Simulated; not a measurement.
# Ti12C8H2O6F2 at 2 levels of theory: results, times and hardware

The system is a sheet of composition Ti12C8H2O6F2. A run at the r²SCAN level (30 atoms, 7×7×1 k mesh) took 1.8 min, on 8 threads of an Intel Xeon Platinum 8259CL (Cascade Lake). Every run below took under five minutes.

Cell: 30 atoms, edges of 6.104, 6.094 and 41.800 Å, angles of 90°, 90° and 119.9°. Single points, run with an electronic-structure code. Settings: a 7×7×1 k mesh; no spin polarisation. Each run used 8 threads of an Intel Xeon Platinum 8259CL (Cascade Lake).
- PBE (plane waves to 420 eV with PAW): 47 s; no gap
- r²SCAN (plane waves to 500 eV with PAW): 1.8 min; no gap

No cost ratio is given, since the runs differ in settings.

The r²SCAN run was launched with `dft run input.yaml --threads 8 --pin off --max-ram 24576MiB --backend cpu --events-out ev --progress --plain --runs-dir out`.

Times are wall-clock times, each measured once on a host shared with other jobs, which makes it rough. The times of the program are those of a development build of December 2026. Results belong to these settings; their convergence is not shown here.
